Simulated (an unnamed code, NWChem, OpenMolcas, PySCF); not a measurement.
CH4S: results and run times by method

CH4S has 6 atoms, and is taken here with a charge of +1 and with spin multiplicity 2. A run at the CCSD(T)/cc-pVTZ level (120 basis functions) needed 76 s in the unnamed code, on 1 thread of an Arm Neoverse V2. Every run below took under five minutes.

Neighbour distances: C–S 1.81 Å, S–H 1.34 Å, C–H 1.09 Å. Single points, run with the unnamed code. Settings: unrestricted.

Method    Basis                    Energy (hartree)  Correlation energy (hartree)  Wall time  Hardware                   Notes
PBE       STO-3G (18 functions)    −433.29680        –                             1.7 s      1 thread, Arm Neoverse V1
revPBE    STO-3G (18 functions)    −433.46167        –                             1.7 s      1 thread, Arm Neoverse V1
r²SCAN    STO-3G (18 functions)    −433.50388        –                             4.8 s      1 thread, Arm Neoverse V1
HF        STO-3G (18 functions)    −432.67421        –                             0.12 s     1 thread, Arm Neoverse V1
B3LYP     STO-3G (18 functions)    −433.54384        –                             1.8 s      1 thread, Arm Neoverse V1
PBE0      STO-3G (18 functions)    −433.36742        –                             1.9 s      1 thread, Arm Neoverse V1
ωB97M-V   STO-3G (18 functions)    −433.56085        –                             26 s       1 thread, Arm Neoverse V1
B2PLYP    STO-3G (18 functions)    −433.31125        –                             2.1 s      1 thread, Arm Neoverse V1  6 frozen orbitals
MP2       STO-3G (18 functions)    −432.75142        −0.07721                      0.12 s     1 thread, Arm Neoverse V1  6 frozen orbitals
RPA@PBE   STO-3G (18 functions)    −432.83980        −0.17865                      2.0 s      1 thread, Arm Neoverse V1  6 frozen orbitals
CCSD(T)   STO-3G (18 functions)    −432.78183        −0.10763                      0.24 s     1 thread, Arm Neoverse V1  6 frozen orbitals
CCSD(T)   cc-pVTZ (120 functions)  −437.82441        −0.37291                      76 s       1 thread, Arm Neoverse V2  6 frozen orbitals
CCSDT     STO-3G (18 functions)    −432.78200        −0.10779                      0.73 s     1 thread, Arm Neoverse V1  6 frozen orbitals
CCSDT(Q)  STO-3G (18 functions)    −432.78208        −0.10787                      1.0 s      1 thread, Arm Neoverse V1  6 frozen orbitals
CCSDTQ    STO-3G (18 functions)    −432.78209        −0.10788                      31 s       1 thread, Arm Neoverse V1  6 frozen orbitals
full CI   STO-3G (18 functions)    −432.78209        –                             5.7 s      1 thread, Arm Neoverse V1  6 frozen orbitals

No ratio to PBE/STO-3G is drawn for the higher levels, because of different hardware or settings or searches for a lower state. CCSDTQ/STO-3G lies 0.26 millihartree below CCSD(T)/STO-3G.

The geometry is the same as above. Single points, computed with PySCF 2.14.0. Settings: STO-3G (18 functions); unrestricted. Hardware for each run: 1 thread of an Arm Neoverse V2.

Method   Energy (hartree)  Correlation energy (hartree)  Notes
PBE      −433.29680        –
r²SCAN   −433.50388        –
HF       −432.67421        –
PBE0     −433.36742        –
B2PLYP   −433.31125        –                             6 frozen orbitals
MP2      −432.75142        −0.07721                      6 frozen orbitals
CISD     −432.77609        −0.10188                      6 frozen orbitals
CCSD(T)  −432.78183        −0.10763                      6 frozen orbitals
CCSDT    −432.78200        −0.10779                      6 frozen orbitals

CCSDT lies 0.17 millihartree below CCSD(T).

The geometry is the same as above. Single points, run with OpenMolcas 26.06.

Method   Basis                    Energy (hartree)  Hardware                   Notes
PBE      cc-pVTZ (120 functions)  −438.15694        1 thread, Arm Neoverse V2  unrestricted
r²SCAN   cc-pVTZ (120 functions)  −438.33506        1 thread, Arm Neoverse V2  unrestricted
HF       cc-pVTZ (120 functions)  −437.45150        1 thread, Arm Neoverse V2  unrestricted
B3LYP    cc-pVTZ (120 functions)  −438.41053        1 thread, Arm Neoverse V2  unrestricted
CCSD(T)  def2-SVP (52 functions)  −437.56056        1 thread, Arm Neoverse V1  6 frozen orbitals; restricted open-shell

The geometry is the same as above. Single points, run with NWChem 7.3.0. Settings: cc-pVTZ (120 functions); unrestricted.

Method  Energy (hartree)  Correlation energy (hartree)  Hardware                                       Notes
PBE     −438.15694        –                             1 thread, AMD EPYC 7R43 (Zen 3)
r²SCAN  −438.33507        –                             1 thread, AMD EPYC 7R43 (Zen 3)
HF      −437.45150        –                             1 thread, AMD EPYC 7R43 (Zen 3)
ωB97X   −438.37203        –                             1 thread, Intel Xeon Platinum 8175M (Skylake)
B2PLYP  −438.21984        –                             1 thread, Intel Xeon Platinum 8175M (Skylake)  6 frozen orbitals
MP2     −437.77337        −0.32187                      1 thread, AMD EPYC 7R43 (Zen 3)                6 frozen orbitals

The CCSD(T)/cc-pVTZ run was launched with:
    dft run input.yaml --threads 1 --pin off --max-ram 3480MiB --events-out events.jsonl --progress --plain --runs-dir runs

Times are wall-clock times, each measured once on a host shared with other jobs, which makes it rough. The unnamed code was a development build of December 2026, and later builds may differ in speed. Unless noted, its times include a search for a lower state from other starts. The results hold for the settings shown, and need not be converged.
